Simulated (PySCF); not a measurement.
# C2H4O2 at 3 levels of theory: results, times and hardware

C2H4O2 (SMILES O[CH]C=[OH+]) has 8 atoms, and is taken here with a charge of +1 and with spin multiplicity 2. A run at the B3LYP-D3(BJ)/def2-TZVP level (148 basis functions) took 4.2 s in PySCF, on 1 thread of an Intel Xeon 6985P-C.

Neighbour distances: C–O 1.28 to 1.30 Å, C–C 1.41 Å, O–H 0.97 to 0.98 Å, C–H 1.10 Å. Single points, run with PySCF 2.14.0 (with in-house routines). Settings: def2-TZVP (148 functions); unrestricted; density fitting. Each run used 1 thread of an Intel Xeon 6985P-C.
- B3LYP-D3(BJ): 4.2 s; energy −228.84243 hartree
- PBE0-D3(BJ): 4.1 s; energy −228.58347 hartree
- TPSSh-D3(BJ): 11 s; energy −228.84257 hartree

No ratio to B3LYP-D3(BJ) is drawn for TPSSh-D3(BJ), since the runs differ in settings.

Times are wall-clock times, each measured once on a host shared with other jobs, which makes it rough. The results hold for the settings shown, and need not be converged.
